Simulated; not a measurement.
# C3H5Cl3 at 8 levels of theory: results, times and hardware

C3H5Cl3 has 11 atoms, and is taken here with a charge of +1 and with spin multiplicity 2. A run at the CCSD(T)/def2-TZVPP level (289 basis functions) took 54 s, on one NVIDIA H100 GPU and 2 threads of an AMD EPYC 7R13 (Zen 3).

Neighbour distances: C–Cl 1.77 to 1.79 Å, C–C 1.51 to 1.52 Å, C–H 1.09 Å. Single points, run with an electronic-structure code. Settings: unrestricted. Each run used one NVIDIA H100 GPU and 2 threads of an AMD EPYC 7R13 (Zen 3).

| Method | Basis | Energy (hartree) | Correlation energy (hartree) | Wall time | Notes |
| --- | --- | --- | --- | --- | --- |
| PBE-D4 | def2-TZVPP (289 functions) | −1496.94620 | – | 20 s |  |
| r²SCAN-D4 | def2-TZVPP (289 functions) | −1497.48844 | – | 22 s |  |
| B3LYP-D4 | def2-TZVPP (289 functions) | −1497.70045 | – | 23 s |  |
| PBE0-D4 | def2-TZVPP (289 functions) | −1497.05004 | – | 28 s |  |
| ωB97M-V | def2-TZVPP (289 functions) | −1497.49258 | – | 38 s |  |
| B2PLYP | def2-TZVPP (289 functions) | −1497.12522 | – | 30 s | 18 frozen orbitals |
| MP2 | def2-QZVPP (531 functions) | −1495.89324 | −1.13037 | 30 s | 18 frozen orbitals |
| CCSD(T) | def2-TZVPP (289 functions) | −1495.89124 | −1.17201 | 54 s | 18 frozen orbitals |

No ratio to PBE-D4/def2-TZVPP is drawn for the higher levels, because of different settings or searches for a lower state. The T1 diagnostic reaches 0.045, so coupled cluster is less dependable here than usual.

The CCSD(T)/def2-TZVPP run was launched with `dft run in.yaml --threads 2 --pin off --events-out ev --progress --plain --max-ram 22528MiB --backend cuda --devices 0, --max-vram 18GiB`.

Each time is the wall time of a single run on a host shared with other jobs, which makes it rough. Other jobs may have used the GPU too. The program was a development build of December 2026, and later builds may differ in speed. Unless noted, its times include a search for a lower state from other starts. The results hold for the settings shown, and need not be converged.
